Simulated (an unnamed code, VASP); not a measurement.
What PBE and r²SCANh cost for CuSi16C16

The system is a supercell of composition CuSi16C16. A run at the r²SCANh level (33 atoms, 1×1×1 k mesh) needed 14 min in VASP, with 1 MPI rank on an Intel Xeon.

Cell: 33 atoms, edges of 6.188, 6.188 and 10.129 Å, angles of 90°, 90° and 120°, 10.18 Å³ per atom. Single points with forces, run with the unnamed code. Settings: spin-polarised; total moment held. Hardware for each run: one NVIDIA H100 GPU and 2 threads of an AMD EPYC 7R13 (Zen 3).

Method  Basis                         k mesh         Gap (eV)  Largest force (eV/Å)  Net moment (μB)
LDA     PAW (an earlier set), 420 eV  1×1×1 shifted  0.40      0.328                 1.00
PBE     PAW (an earlier set), 420 eV  2×2×2 shifted  0.08      0.748                 1.00
r²SCAN  PAW (an earlier set), 500 eV  1×1×1 shifted  1.16      0.258                 1.00

No ratio to PBE is drawn for r²SCAN, since the runs differ in settings.

Another structure of this composition: 33 atoms, edges of 7.586 Å, angles of 109.5°, 10.18 Å³ per atom. Single points with forces, stress and populations, computed with VASP 6.6.1. Settings: a 1×1×1 k mesh; spin-polarised; total moment held.

Method   Basis                    Pressure (GPa)  Largest force (eV/Å)  Net moment (μB)  Wall time  Hardware                      Notes
PBE      PAW (C, Cu, Si), 520 eV  7.8             0.014                 1.00             2.1 min    1 MPI rank, AMD EPYC (Zen 5)  also fields on a grid
r²SCANh  PAW (C, Cu, Si), 580 eV  2.5             0.392                 1.00             14 min     1 MPI rank, Intel Xeon        PRECFOCK = Fast

No ratio is drawn from the two times, since the runs differ in hardware and settings. The time of r²SCANh includes a first step with PBE, which took 3.7 min.

Each step of the r²SCANh run was launched with:
    mpirun -np 1 vasp_gam > vasp.out

Each time is the wall time of a single run on a shared host, where other jobs can slow it. The unnamed code was a development build of December 2026. Gaps lie between the cell's highest filled and lowest empty level on the k mesh. The 1×1×1 mesh is coarse, and a denser one would cost more. The results hold for the settings shown, and need not be converged.
